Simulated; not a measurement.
# The cost of calculations on B2H2O

B2H2O has 5 atoms, and is taken here as neutral and with spin multiplicity 1. A geometry optimisation at the B3LYP-D4/6-31G level (31 basis functions) finished in 23 s, on 1 thread of an Intel Xeon at 2.5 GHz (Skylake/Cascade Lake).

Neighbour distances at the start: B–O 1.37 Å, B–B 1.53 Å, O–H 0.99 Å, B–H 1.16 Å. Geometry optimisation, computed with an electronic-structure code. Settings: 6-31G (31 functions). B3LYP-D4 took 23 s on 1 thread of an Intel Xeon at 2.5 GHz (Skylake/Cascade Lake). Result: energy −125.96024 hartree, dipole 3.72 D.

Neighbour distances at the start: B–O 1.38 to 1.57 Å, B–B 1.38 Å, O–H 0.97 Å, B–H 1.18 Å. Geometry optimisation, run with an electronic-structure code. Settings: def2-SVP (52 functions). PBE-D4 took 8.0 s on 2 threads of an Arm Neoverse V2. Result: energy −125.72529 hartree, dipole 3.98 D.

The B3LYP-D4/6-31G run was launched with `dft run input.yaml --threads 1 --pin off --max-ram 2048MiB --backend cpu --events-out ev --progress --plain --runs-dir out`.

Times are wall-clock times, each measured once on a host shared with other jobs, which makes it rough. The times of the program are those of a development build of December 2026. Unless noted, its times include a search for a lower state from other starts. The results hold for the settings shown, and need not be converged.
